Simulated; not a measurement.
# The cost of calculations on MgAu

The system is a crystal of composition MgAu. A relaxation of cell and atoms at the r²SCAN level (2 atoms, 6×6×6 k mesh) took 19 s, on 1 thread of a virtual AMD Turin (Zen 5). Every run below took under a minute.

Starting cell: 2 atoms, space group F-43m, edges of 3.727 Å, angles of 60°, 18.31 Å³ per atom. Relaxations of cell and atoms, computed with an electronic-structure code. Settings: a 6×6×6 k mesh; no spin polarisation.
- PBE (plane waves to 420 eV with PAW): 15 s on 1 thread of an Intel Xeon Platinum 8375C (Ice Lake); relaxed volume 28.18 Å³/atom, no gap
- r²SCAN (plane waves to 500 eV with PAW): 19 s on 1 thread of a virtual AMD Turin (Zen 5); relaxed volume 27.10 Å³/atom, no gap

No cost ratio is given, since the runs differ in hardware and settings.

The r²SCAN run was launched with `dft run input.yaml --threads 1 --pin off --max-ram 3072MiB --backend cpu --events-out ev --progress --plain --runs-dir out`.

Times are wall-clock times, each measured once on a shared host, where other jobs can slow it. The program was a development build of December 2026, and later builds may differ in speed. The results hold for the settings shown, and need not be converged.
